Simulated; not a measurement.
# What r²SCAN and CCSD(T) cost for C4H4O2S

C4H4O2S (SMILES Oc1ccc(S)o1) has 11 atoms, and is taken here as neutral and with spin multiplicity 1. A run at the CCSD(T)/def2-SVP level (122 basis functions) finished in 29 s, on 2 threads of an Arm Neoverse V2.

Neighbour distances include: C–S 1.74 Å, C–O 1.33 to 1.40 Å, C–C 1.37 to 1.43 Å, S–H 1.36 Å. Single points, run with an electronic-structure code. Hardware for each run: 2 threads of an Arm Neoverse V2.
- PBE0 (def2-SVPD, 185 functions; also forces): 8.4 s; energy −702.64198 hartree, HOMO–LUMO gap 5.92 eV, dipole 1.01 D
- MP2 (def2-TZVPP, 284 functions; 11 frozen orbitals): 13 s; energy −702.42102 hartree, correlation energy −1.26992 hartree
- CCSD(T) (def2-SVP, 122 functions; 11 frozen orbitals): 29 s; energy −701.74804 hartree, correlation energy −1.09014 hartree

No ratio to PBE0/def2-SVPD is drawn for MP2/def2-TZVPP or CCSD(T)/def2-SVP, since the runs differ in settings.

Another geometry was used too. Neighbour distances include: C–S 1.75 Å, C–O 1.34 to 1.36 Å, C–C 1.36 to 1.42 Å, S–H 1.33 Å. Single point, computed with an electronic-structure code. Settings: def2-SVP (122 functions); no search from other starts. r²SCAN-D4 took 2.9 s on 2 threads of an Arm Neoverse V2. Result: energy −702.89674 hartree, HOMO–LUMO gap 4.53 eV.

The CCSD(T)/def2-SVP run was launched with `dft run input.yaml --threads 2 --pin off --max-ram 5220MiB --events-out events.jsonl --progress --plain --runs-dir runs`.

Each time is the wall time of a single run on a host shared with other jobs, which makes it rough. The program was a development build of December 2026, and later builds may differ in speed. Unless noted, its times include a search for a lower state from other starts. The results hold for the settings shown, and need not be converged.
